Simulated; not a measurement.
# How long does B3LYP take for C3H6AlBr?

C3H6AlBr (SMILES C[CH]1[AlH][CH]1Br) has 11 atoms, and is taken here as neutral and with spin multiplicity 1. A geometry optimisation at the B3LYP-D4/def2-SVP level (122 basis functions) needed 36 s, on 2 threads of an Intel Xeon 6975P-C (Granite Rapids).

Neighbour distances at the start include: C–Br 1.94 Å, Al–C 1.90 to 1.97 Å, C–C 1.54 to 1.55 Å, Al–H 1.63 Å. Geometry optimisations, computed with an electronic-structure code. Settings: def2-SVP (122 functions).

| Method | Energy (hartree) | Dipole (D) | Wall time | Hardware |
| --- | --- | --- | --- | --- |
| PBE-D4 | −2933.29649 | 0.80 | 29 s | 4 threads, Arm Neoverse V1 |
| B3LYP-D4 | −2934.03689 | 1.01 | 36 s | 2 threads, Intel Xeon 6975P-C (Granite Rapids) |

No ratio is drawn from the two times, since the runs differ in hardware and settings.

The B3LYP-D4 run was launched with `dft run input.yaml --threads 2 --pin off --max-ram 3072MiB --backend cpu --events-out ev --progress --plain --runs-dir out`.

Each time is the wall time of a single run on a shared host, where other jobs can slow it. The program was a development build of December 2026, and later builds may differ in speed. Unless noted, its times include a search for a lower state from other starts. The results hold for the settings shown, and need not be converged.
